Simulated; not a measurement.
# Timings for C3H4BrF: PBE, CCSD(T) and more

C3H4BrF (SMILES CC(Br)=CF) has 9 atoms, and is taken here as neutral and with spin multiplicity 1. A run at the CCSD(T)/def2-TZVPP level (228 basis functions) took 3.1 min, on 4 threads of an Arm Neoverse V1. Every run below took under five minutes.

Neighbour distances: C–Br 1.89 Å, C–F 1.34 Å, C–C 1.32 to 1.48 Å, C–H 1.08 to 1.09 Å. Single points, run with an electronic-structure code. Hardware for each run: 4 threads of an Arm Neoverse V1.

| Method | Basis | Energy (hartree) | Correlation energy (hartree) | HOMO–LUMO gap (eV) | Dipole (D) | Wall time | Notes |
| --- | --- | --- | --- | --- | --- | --- | --- |
| PBE-D4 | def2-TZVPP (228 functions) | −2790.15761 | – | 4.84 | 0.56 | 2.4 s | also forces |
| r²SCAN-D4 | def2-TZVPP (228 functions) | −2790.66055 | – | 5.33 | 0.60 | 4.9 s | also forces |
| B3LYP-D4 | def2-TZVPP (228 functions) | −2790.82954 | – | 6.61 | 0.51 | 4.4 s | also forces |
| PBE0-D4 | def2-TZVPP (228 functions) | −2790.25651 | – | 7.11 | – | 2.9 s |  |
| ωB97X-V | def2-TZVPP (228 functions) | −2790.48247 | – | 11.67 | – | 7.5 s |  |
| B2PLYP | def2-TZVPP (228 functions) | −2790.24254 | – | – | – | 6.0 s | 13 frozen orbitals |
| MP2 | def2-QZVPP (437 functions) | −2789.29308 | −1.38998 | – | – | 24 s | 13 frozen orbitals |
| CCSD(T) | def2-TZVPP (228 functions) | −2788.92818 | −1.08393 | – | – | 3.1 min | 13 frozen orbitals |

On like hardware and at like settings, r²SCAN-D4/def2-TZVPP took about 2.1 times as long as PBE-D4/def2-TZVPP, and B3LYP-D4/def2-TZVPP about 1.8 times. No ratio to PBE-D4/def2-TZVPP is drawn for the other higher levels, since the runs differ in settings.

The CCSD(T)/def2-TZVPP run was launched with `dft run in.yaml --threads 4 --pin off --events-out ev --progress --plain --max-ram 10444MiB`.

Each time is the wall time of a single run on a host shared with other jobs, which makes it rough. The times of the program are those of a development build of December 2026. Unless noted, its times include a search for a lower state from other starts. Results belong to these settings; their convergence is not shown here.
